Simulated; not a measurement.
# Timings for CH4I2OZr: LDA, CCSD(T) and more

CH4I2OZr (SMILES [CH3][Zr]([OH])([I])[I]) has 9 atoms, and is taken here as neutral and with spin multiplicity 1. A run at the CCSD(T)/def2-TZVPP level (274 basis functions) took 8.5 s, on one NVIDIA H100 GPU and 2 threads of an AMD EPYC 7R13 (Zen 3). Every run below took under ten seconds.

Neighbour distances include: Zr–I 2.72 Å, Zr–O 1.88 Å, Zr–C 2.18 Å, O–H 0.95 Å. Single points, run with an electronic-structure code. Settings: core potential. Hardware for each run: one NVIDIA H100 GPU and 2 threads of an AMD EPYC 7R13 (Zen 3).

| Method | Basis | Energy (hartree) | Correlation energy (hartree) | HOMO–LUMO gap (eV) | Dipole (D) | Wall time | Notes |
| --- | --- | --- | --- | --- | --- | --- | --- |
| LDA | def2-TZVPP (274 functions) | −756.61856 | – | 3.73 | – | 2.7 s |  |
| revPBE-D4 | def2-TZVPP (274 functions) | −758.58186 | – | 3.81 | – | 2.5 s |  |
| B97M-V | def2-TZVPP (274 functions) | −758.43898 | – | 4.29 | – | 3.9 s |  |
| r²SCAN-D4 | def2-TZVPP (274 functions) | −758.68200 | – | 4.24 | 2.71 | 3.9 s | also forces |
| CAM-B3LYP-D4 | def2-TZVPP (274 functions) | −758.40467 | – | 7.91 | – | 4.0 s |  |
| HSE06-D4 | def2-TZVPP (274 functions) | −758.36100 | – | 4.91 | – | 3.2 s |  |
| PBE0-D4 | def2-TZVPP (274 functions) | −758.37131 | – | 5.67 | – | 2.5 s |  |
| B2PLYP | def2-TZVPP (274 functions) | −757.97721 | – | – | – | 3.6 s | 10 frozen orbitals |
| MP2 | def2-QZVPP (479 functions) | −757.39358 | −2.18999 | – | – | 5.5 s | 10 frozen orbitals |
| RPA@PBE | def2-TZVPP (274 functions) | −757.53518 | −2.41675 | – | – | 3.6 s | 10 frozen orbitals |
| CCSD(T) | def2-TZVPP (274 functions) | −756.96198 | −1.77010 | – | – | 8.5 s | 10 frozen orbitals |

No ratio to LDA/def2-TZVPP is drawn for the higher levels, because of different settings or a GPU on a shared host.

The CCSD(T)/def2-TZVPP run was launched with `dft run in.yaml --threads 2 --pin off --events-out ev --progress --plain --max-ram 22528MiB --backend cuda --devices 0, --max-vram 18GiB`.

Times are wall-clock times, each measured once on a host shared with other jobs, which makes it rough. Other jobs may have used the GPU too. The program was a development build of December 2026, and later builds may differ in speed. Unless noted, its times include a search for a lower state from other starts. Results belong to these settings; their convergence is not shown here.
